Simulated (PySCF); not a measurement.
# How long does B3LYP take for C7H6BrN?

C7H6BrN (SMILES C=Nc1ccc(Br)cc1) has 15 atoms, and is taken here as neutral and with spin multiplicity 1. A TDDFT calculation at the B3LYP/def2-SVPD level (249 basis functions) finished in 36 s in PySCF, on 1 thread of an Intel Xeon 6975P-C (Granite Rapids). Every run below took under a minute.

Neighbour distances: C–Br 1.91 Å, C–N 1.25 to 1.38 Å, C–C 1.38 to 1.40 Å, C–H 1.08 to 1.09 Å. NMR calculation with field gradients, run with PySCF 2.14.0 (with in-house routines). Settings: pcSseg-1 (207 functions); density fitting. PBE0 took 35 s on 1 thread of an Arm Neoverse V2. Result: mean C shielding 46.8 ppm, mean H shielding 24.25 ppm, HOMO–LUMO gap 5.23 eV.

Another geometry was used too. Neighbour distances: C–Br 1.89 Å, C–N 1.27 to 1.40 Å, C–C 1.39 to 1.40 Å, C–H 1.09 to 1.11 Å. TDDFT calculation with polarisability, computed with PySCF 2.14.0 (with in-house routines). Settings: def2-SVPD (249 functions); density fitting; continuum solvent, chloroform. B3LYP (6 singlets) took 36 s on 1 thread of an Intel Xeon 6975P-C (Granite Rapids). Result: lowest singlet excitation 4.11 eV, HOMO–LUMO gap 4.88 eV.

Times are wall-clock times, each measured once on a shared host, where other jobs can slow it. Results belong to these settings; their convergence is not shown here.
